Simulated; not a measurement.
AlGeH2BrF2 at 2 levels of theory: results, times and hardware

AlGeH2BrF2 has 7 atoms, and is taken here as neutral and with spin multiplicity 1. A run at the r²SCAN-D4/def2-SVP level (120 basis functions) needed 2.5 s, on 2 threads of an Intel Xeon Platinum 8259CL (Cascade Lake). Every run below took under ten seconds.

Neighbour distances include: Al–Br 2.23 Å, Al–Ge 2.86 Å, Ge–F 2.13 Å, Al–F 1.65 to 1.77 Å. Single points, run with an electronic-structure code. Each one ran with 2 threads of an Intel Xeon Platinum 8259CL (Cascade Lake).

Method     Basis                     Energy (hartree)  HOMO–LUMO gap (eV)  Wall time  Notes
r²SCAN-D4  def2-SVP (120 functions)  −5093.73896       3.79                2.5 s      no search from other starts
HF         STO-3G (57 functions)     −5032.78211       –                   0.58 s

No cost ratio is given, since the runs differ in settings.

The r²SCAN-D4/def2-SVP run was launched with:
    dft run input.yaml --threads 2 --pin off --max-ram 4350MiB --events-out events.jsonl --progress --plain --runs-dir runs

Times are wall-clock times, each measured once on a shared host, where other jobs can slow it. The times of the program are those of a development build of December 2026. Unless noted, its times include a search for a lower state from other starts. Results belong to these settings; their convergence is not shown here.
